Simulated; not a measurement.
# How long does PBE0 take for C20H12ClCrN4?

C20H12ClCrN4 has 38 atoms, and is taken here with a charge of −1 and with spin multiplicity 3, which need not be its ground state. A run at the PBE0-D4/def2-TZVP level (898 basis functions) finished in 24 s, on one NVIDIA H100 GPU and 2 threads of an AMD EPYC 7R13 (Zen 3).

Neighbour distances include: Cr–Cl 2.20 Å, Cr–N 2.04 Å, C–N 1.38 Å, C–C 1.37 to 1.45 Å. Single points, computed with an electronic-structure code. Settings: def2-TZVP (898 functions); unrestricted; no search from other starts; density fitting. Each run used one NVIDIA H100 GPU and 2 threads of an AMD EPYC 7R13 (Zen 3).

| Method | Energy (hartree) | Wall time | Notes |
| --- | --- | --- | --- |
| PBE-D4 | −2492.11795 | 18 s | started from an earlier run |
| revPBE-D4 | −2493.41571 | 21 s | started from an earlier run |
| r²SCAN-D4 | −2493.10674 | 21 s | started from an earlier run |
| HF | −2485.48753 | 18 s | started from an earlier run |
| PBE0-D4 | −2492.19210 | 24 s |  |

No ratio to PBE-D4 is drawn for r²SCAN-D4 or PBE0-D4, because of different settings or a start from an earlier run. The highest filled level lies above zero in at least one run, where the extra charge is then held only by the finite basis. ⟨S²⟩ of the unrestricted determinant reaches 4.34, against 2.00 for a pure spin state.

The PBE0-D4 run was launched with `dft run in.yaml --threads 2 --pin off --events-out ev --progress --plain --max-ram 32768MiB --backend cuda --devices 0, --max-vram 18GiB`.

Times are wall-clock times, each measured once on a host shared with other jobs, which makes it rough. Other jobs may have used the GPU too. The times of the program are those of a development build of December 2026. Results belong to these settings; their convergence is not shown here.
